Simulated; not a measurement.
# GaAlBH3 at 2 levels of theory: results, times and hardware

GaAlBH3 (SMILES [BH2-]1[Al+][GaH]1) has 6 atoms, and is taken here as neutral and with spin multiplicity 1. A run at the r²SCAN-D4/def2-SVP level (79 basis functions) needed 2.5 s, on 2 threads of an Intel Xeon at 2.5 GHz (Skylake/Cascade Lake).

Neighbour distances include: Ga–Al 2.86 Å, Ga–B 2.40 Å, Al–B 2.14 Å, Ga–H 1.84 Å. Single points, run with an electronic-structure code. Hardware for each run: 2 threads of an Intel Xeon at 2.5 GHz (Skylake/Cascade Lake).

| Method | Basis | Energy (hartree) | Wall time | Notes |
| --- | --- | --- | --- | --- |
| r²SCAN-D4 | def2-SVP (79 functions) | −2193.42369 | 2.5 s | no search from other starts |
| HF | STO-3G (35 functions) | −2165.77026 | 1.7 s |  |

No ratio is drawn from the two times, since the runs differ in settings.

The r²SCAN-D4/def2-SVP run was launched with `dft run input.yaml --threads 2 --pin off --max-ram 4350MiB --events-out events.jsonl --progress --plain --runs-dir runs`.

Each time is the wall time of a single run on a host shared with other jobs, which makes it rough. The times of the program are those of a development build of December 2026. Unless noted, its times include a search for a lower state from other starts. Results belong to these settings; their convergence is not shown here.
